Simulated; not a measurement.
# How long does CCSD(T) take for C4H8O2?

C4H8O2 (SMILES OC1CC(O)C1) has 14 atoms, and is taken here as neutral and with spin multiplicity 1. A run at the CCSD(T)/def2-SVP level (124 basis functions) took 77 s, on 2 threads of an AMD EPYC (Zen 3). Every run below took under five minutes.

Neighbour distances: C–O 1.40 to 1.41 Å, C–C 1.54 to 1.56 Å, O–H 0.97 to 0.98 Å, C–H 1.11 to 1.12 Å. Single points, run with an electronic-structure code. Each run used 2 threads of an AMD EPYC (Zen 3).
- MP2 (def2-TZVPP, 298 functions; 6 frozen orbitals): 33 s; energy −307.09202 hartree, correlation energy −1.15784 hartree
- CCSD(T) (def2-SVP, 124 functions; 6 frozen orbitals): 77 s; energy −306.58732 hartree, correlation energy −1.01024 hartree

No ratio is drawn from the two times, since the runs differ in settings.

Another geometry was used too. Neighbour distances: C–O 1.39 to 1.40 Å, C–C 1.54 Å, O–H 0.96 Å, C–H 1.09 to 1.10 Å. Single point, run with an electronic-structure code. Settings: def2-SVP (124 functions); no search from other starts. r²SCAN-D4 took 9.4 s on 2 threads of an AMD EPYC (Zen 3). Result: energy −307.24330 hartree, HOMO–LUMO gap 7.31 eV.

The CCSD(T)/def2-SVP run was launched with `dft run input.yaml --threads 2 --pin off --max-ram 5220MiB --events-out events.jsonl --progress --plain --runs-dir runs`.

Times are wall-clock times, each measured once on a host shared with other jobs, which makes it rough. The program was a development build of December 2026, and later builds may differ in speed. Unless noted, its times include a search for a lower state from other starts. The results hold for the settings shown, and need not be converged.
